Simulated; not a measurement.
# Timings for CH2BiF3: PBE, PBE0 and more

CH2BiF3 has 7 atoms, and is taken here with a charge of +1 and with spin multiplicity 2. A run at the PBE0-D4/def2-TZVP level (186 basis functions) finished in 8.6 s, on 4 threads of an Intel Xeon at 2.5 GHz, building on an earlier run. Every run below took under ten seconds.

Neighbour distances: C–Bi 2.33 Å, C–F 1.34 to 1.35 Å, Bi–H 1.80 Å. Single points, run with an electronic-structure code. Settings: def2-TZVP (186 functions); unrestricted; no search from other starts; core potential; started from an earlier run. Each one ran with 4 threads of an Intel Xeon at 2.5 GHz.

| Method | Energy (hartree) | Wall time |
| --- | --- | --- |
| PBE-D4 | −552.94293 | 4.8 s |
| r²SCAN-D4 | −553.18987 | 9.6 s |
| PBE0-D4 | −552.90035 | 8.6 s |

No ratio to PBE-D4 is drawn for r²SCAN-D4 or PBE0-D4, because of a start from an earlier run.

The PBE0-D4 run was launched with `dft run in.yaml --threads 4 --pin off --events-out ev --progress --plain --max-ram 3916MiB`.

Times are wall-clock times, each measured once on a shared host, where other jobs can slow it. The times of the program are those of a development build of December 2026. The results hold for the settings shown, and need not be converged.
